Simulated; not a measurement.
# Timings for GaGeSiH4Cl: HF and r²SCAN

GaGeSiH4Cl (SMILES [SiH2]=[GeH][GaH][Cl]) has 8 atoms, and is taken here as neutral and with spin multiplicity 1. A run at the r²SCAN-D4/def2-SVP level (120 basis functions) took 2.5 s, on 2 threads of an Intel Xeon Platinum 8259CL (Cascade Lake). Every run below took under ten seconds.

Neighbour distances include: Ga–Ge 2.52 Å, Ga–Cl 2.11 Å, Ge–Si 2.35 Å, Ge–H 1.61 Å. Single points, run with an electronic-structure code. Hardware for each run: 2 threads of an Intel Xeon Platinum 8259CL (Cascade Lake).
- r²SCAN-D4 (def2-SVP, 120 functions; no search from other starts): 2.5 s; energy −4753.14889 hartree, HOMO–LUMO gap 2.31 eV
- HF (STO-3G, 58 functions): 0.91 s; energy −4695.12420 hartree

No cost ratio is given, since the runs differ in settings.

The r²SCAN-D4/def2-SVP run was launched with `dft run input.yaml --threads 2 --pin off --max-ram 4350MiB --events-out events.jsonl --progress --plain --runs-dir runs`.

Times are wall-clock times, each measured once on a shared host, where other jobs can slow it. The times of the program are those of a development build of December 2026. Unless noted, its times include a search for a lower state from other starts. The results hold for the settings shown, and need not be converged.
